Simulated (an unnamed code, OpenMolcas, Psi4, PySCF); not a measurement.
C3H9Sb at 15 levels of theory: results, times and hardware

C3H9Sb has 13 atoms, and is taken here with a charge of +1 and with spin multiplicity 2. A run at the CCSD(T)/def2-SVP level (113 basis functions) finished in 3.0 min in the unnamed code, on 1 thread of an Intel Xeon 6975P-C (Granite Rapids).

Neighbour distances: C–Sb 2.16 Å, C–H 1.09 Å. Single points, run with the unnamed code. Settings: def2-SVP (113 functions); unrestricted; core potential. Each one ran with 1 thread of an Intel Xeon 6975P-C (Granite Rapids).

Method    Energy (hartree)  Correlation energy (hartree)  Wall time  Notes
PBE       −359.39413        –                             11 s
revPBE    −359.59077        –                             11 s
r²SCAN    −359.59071        –                             23 s
HF        −357.71775        –                             6.9 s
B3LYP     −359.66109        –                             16 s
HSE06     −359.42385        –                             14 s
PBE0      −359.43328        –                             15 s
PBE-QIDH  −359.09936        –                             16 s       7 frozen orbitals
MP2       −358.25955        −0.54179                      7.8 s      7 frozen orbitals
RPA@PBE   −358.62262        −0.94490                      24 s       7 frozen orbitals
CCSD(T)   −358.33776        −0.62001                      3.0 min    7 frozen orbitals

No ratio to PBE is drawn for the higher levels, because of different settings or searches for a lower state. MP2 gives 87 % of the correlation energy of CCSD(T).

The geometry is the same as above. Single points, computed with Psi4 1.11. Settings: def2-SVP (113 functions); unrestricted; core potential.

Method   Energy (hartree)  Correlation energy (hartree)  Hardware                                             Notes
PBE      −359.39413        –                             1 thread, Intel Xeon Platinum 8375C (Ice Lake)       also forces
M06-L    −359.72689        –                             1 thread, Intel Xeon Platinum 8375C (Ice Lake)
HF       −357.71775        –                             1 thread, Intel Xeon Platinum 8259CL (Cascade Lake)  also forces
ωB97M-V  −359.44493        –                             1 thread, Intel Xeon Platinum 8375C (Ice Lake)
B2PLYP   −359.14242        –                             1 thread, Intel Xeon Platinum 8375C (Ice Lake)       7 frozen orbitals; density fitting for correlation
MP2      −358.25955        −0.54179                      1 thread, Intel Xeon Platinum 8259CL (Cascade Lake)  7 frozen orbitals
MP3      −358.30938        −0.59162                      1 thread, Intel Xeon Platinum 8259CL (Cascade Lake)  7 frozen orbitals

The geometry is the same as above. Single points, computed with PySCF 2.14.0. Settings: def2-SVP (113 functions); unrestricted; core potential.

Method  Energy (hartree)  Hardware                         Notes
revPBE  −359.59077        1 thread, AMD EPYC 7R43 (Zen 3)
r²SCAN  −359.59070        1 thread, AMD EPYC 7R43 (Zen 3)
B3LYP   −359.66109        1 thread, AMD EPYC 7R43 (Zen 3)
B2PLYP  −359.14249        1 thread, Arm Neoverse V1        7 frozen orbitals

The geometry is the same as above. Single points, computed with OpenMolcas 26.06. Settings: def2-SVP (113 functions); unrestricted; core potential. Hardware for each run: 1 thread of an Intel Xeon Platinum 8259CL (Cascade Lake).

Method  Energy (hartree)
PBE     −359.39413
r²SCAN  −359.59072
HF      −357.71775
PBE0    −359.43328

The CCSD(T) run was launched with:
    dft run run.yaml --threads 1 --pin off --max-ram 3480MiB --events-out events.jsonl --progress --plain --runs-dir runs

Each time is the wall time of a single run on a shared host, where other jobs can slow it. The unnamed code was a development build of December 2026, and later builds may differ in speed. Unless noted, its times include a search for a lower state from other starts. Results belong to these settings; their convergence is not shown here.
